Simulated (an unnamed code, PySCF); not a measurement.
What PBE cost for CH9OPSi2

CH9OPSi2 (SMILES C[SiH](P)O[SiH3]) has 14 atoms, and is taken here as neutral and with spin multiplicity 1.

Neighbour distances include: Si–P 2.25 Å, Si–O 1.62 Å, Si–C 1.90 Å, P–H 1.38 to 1.39 Å. Single points with forces, computed with PySCF 2.14.0. Each run used 1 thread of an Arm Neoverse V1.

Method  Basis                     Energy (hartree)  HOMO–LUMO gap (eV)  Dipole (D)  Wall time  Notes
PBE     def2-SVP (127 functions)  −1038.16192       5.68                1.10        1.8 min
HF      def2-SVP (127 functions)  −1036.29177       13.72               1.09        18 s
B3LYP   6-31G* (105 functions)    −1039.16789       7.10                1.28        75 s       Cartesian functions
PBE0    def2-SVP (127 functions)  −1038.27311       7.75                1.14        1.7 min
TPSSh   def2-SVP (127 functions)  −1038.85369       6.84                1.14        2.7 min

On like hardware and at like settings, PBE0/def2-SVP took about as long as PBE/def2-SVP. No ratio to PBE/def2-SVP is drawn for B3LYP/6-31G*, since the runs differ in settings.

Another geometry was used too. Neighbour distances include: Si–P 2.29 Å, Si–O 1.65 to 1.66 Å, Si–C 1.88 Å, P–H 1.43 Å. Single points, computed with the unnamed code. Each run used 2 threads of an Intel Xeon at 2.7 GHz.

Method   Basis                       Energy (hartree)  Correlation energy (hartree)  Notes
MP2      def2-TZVPP (314 functions)  −1037.58794       −0.81884                      17 frozen orbitals
CCSD(T)  def2-SVP (127 functions)    −1037.03511       −0.73931                      17 frozen orbitals

The CCSD(T)/def2-SVP run was launched with:
    dft run input.yaml --threads 2 --pin off --max-ram 4350MiB --events-out events.jsonl --progress --plain --runs-dir runs

Each time is the wall time of a single run on a host shared with other jobs, which makes it rough. The results hold for the settings shown, and need not be converged.
